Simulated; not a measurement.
# The cost of calculations on C6H5Cl3OV

C6H5Cl3OV has 16 atoms, and is taken here with a charge of +1 and with spin multiplicity 1. A run at the PBE0-D4/def2-TZVP level (403 basis functions) finished in 21 s, on 6 threads of an Intel Xeon at 2.7 GHz. Every run below took under a minute.

Neighbour distances include: V–Cl 2.16 to 2.17 Å, V–O 1.75 Å, C–O 1.36 Å, C–C 1.40 to 1.41 Å. Single points, run with an electronic-structure code. Settings: def2-TZVP (403 functions); no search from other starts. Each run used 6 threads of an Intel Xeon at 2.7 GHz.

| Method | Energy (hartree) | HOMO–LUMO gap (eV) | Wall time | Notes |
| --- | --- | --- | --- | --- |
| PBE-D4 | −2630.44380 | 0.68 | 8.0 s | started from an earlier run |
| B97M-V | −2630.95516 | 0.83 | 30 s | started from an earlier run |
| PBE0-D4 | −2630.50728 | 2.29 | 21 s |  |

No ratio to PBE-D4 is drawn for B97M-V or PBE0-D4, because of different settings or a start from an earlier run.

The PBE0-D4 run was launched with `dft run in.yaml --threads 6 --pin off --events-out ev --progress --plain --max-ram 7833MiB`.

Times are wall-clock times, each measured once on a host shared with other jobs, which makes it rough. The program was a development build of December 2026, and later builds may differ in speed. Results belong to these settings; their convergence is not shown here.
